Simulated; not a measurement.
# KF2 at 11 levels of theory: results, times and hardware

KF2 has 3 atoms, and is taken here with a charge of +1 and with spin multiplicity 1. A run at the CCSD(T)/def2-TZVPPD level (116 basis functions) finished in 4.2 s, on 2 threads of an Arm Neoverse V1.

Neighbour distances: K–F 3.04 Å, F–F 1.38 Å. Single points, computed with an electronic-structure code. Hardware for each run: 2 threads of an Arm Neoverse V1.

| Method | Basis | Energy (hartree) | Correlation energy (hartree) | HOMO–LUMO gap (eV) | Wall time | Notes |
| --- | --- | --- | --- | --- | --- | --- |
| PBE-D4 | def2-TZVPPD (116 functions) | −798.95649 | – | – | 0.95 s |  |
| revPBE-D4 | def2-TZVPPD (116 functions) | −799.19663 | – | – | 0.95 s |  |
| B97M-V | def2-TZVPPD (116 functions) | −799.12821 | – | – | 4.3 s |  |
| r²SCAN-D4 | def2-TZVPPD (116 functions) | −799.23727 | – | – | 2.2 s |  |
| HF | STO-3G (23 functions) | −789.00022 | – | – | 0.10 s |  |
| B3LYP-D4 | def2-TZVPPD (116 functions) | −799.36520 | – | – | 1.6 s |  |
| PBE0-D4 | def2-TZVPPD (116 functions) | −798.99214 | – | 8.29 | 1.3 s |  |
| ωB97M-V | def2-TZVPPD (116 functions) | −799.28096 | – | – | 5.5 s |  |
| B2PLYP | def2-TZVPPD (116 functions) | −799.10073 | – | – | 2.6 s | 7 frozen orbitals |
| MP2 | def2-QZVPPD (202 functions) | −798.56024 | −0.76454 | – | 3.3 s | 7 frozen orbitals |
| CCSD(T) | def2-TZVPPD (116 functions) | −798.48386 | −0.70706 | – | 4.2 s | 7 frozen orbitals |

On like hardware and at like settings, ωB97M-V/def2-TZVPPD took about 1.3 times as long as B97M-V/def2-TZVPPD, B2PLYP/def2-TZVPPD about 0.61 times and CCSD(T)/def2-TZVPPD about as long. A ratio under one can come from fewer iterations or a quieter host. No ratio to B97M-V/def2-TZVPPD is drawn for MP2/def2-QZVPPD, since the runs differ in settings.

The CCSD(T)/def2-TZVPPD run was launched with `dft run in.yaml --threads 2 --pin off --events-out ev --progress --plain --max-ram 5222MiB`.

Times are wall-clock times, each measured once on a host shared with other jobs, which makes it rough. The times of the program are those of a development build of December 2026. Unless noted, its times include a search for a lower state from other starts. The results hold for the settings shown, and need not be converged.
